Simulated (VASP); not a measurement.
# W5Se10 at 3 levels of theory: results, times and hardware

The system is a slab of composition W5Se10. A run at the r²SCAN level (15 atoms, 9×9×1 k mesh) took 57 min in VASP, with 1 MPI rank on an Intel Xeon Platinum 8481C (Sapphire Rapids).

Cell: 15 atoms, edges of 3.271, 3.271 and 44.789 Å, angles of 90°, 90° and 120°. Single points with forces and stress, computed with VASP 6.6.1. Settings: no spin polarisation.
- PBE (plane waves to 400 eV with PAW (Se, W_sv); 9×9×1 mesh): 19 min with 1 MPI rank on a virtual AMD Turin; gap 1.25 eV, largest force 0.451 eV/Å
- PBEsol (plane waves to 520 eV with PAW (Se, W_sv); 9×9×3 mesh; also fields on a grid): 24 min with 1 MPI rank on an AMD EPYC (Zen 5); gap 1.22 eV, largest force 0.091 eV/Å
- r²SCAN (plane waves to 520 eV with PAW (Se, W_sv); 9×9×1 mesh; also fields on a grid): 57 min with 1 MPI rank on an Intel Xeon Platinum 8481C (Sapphire Rapids); gap 1.38 eV, largest force 0.098 eV/Å

No ratio to PBE is drawn for r²SCAN, since the runs differ in hardware and settings. The time of r²SCAN includes a first step with PBE, which took 10 min. A busy host probably lengthened the run of PBE.

Each step of the r²SCAN run was launched with `mpirun -np 1 vasp_std > vasp.out`.

Each time is the wall time of a single run on a host shared with other jobs, which makes it rough. Gaps lie between the cell's highest filled and lowest empty level on the k mesh. The results hold for the settings shown, and need not be converged.
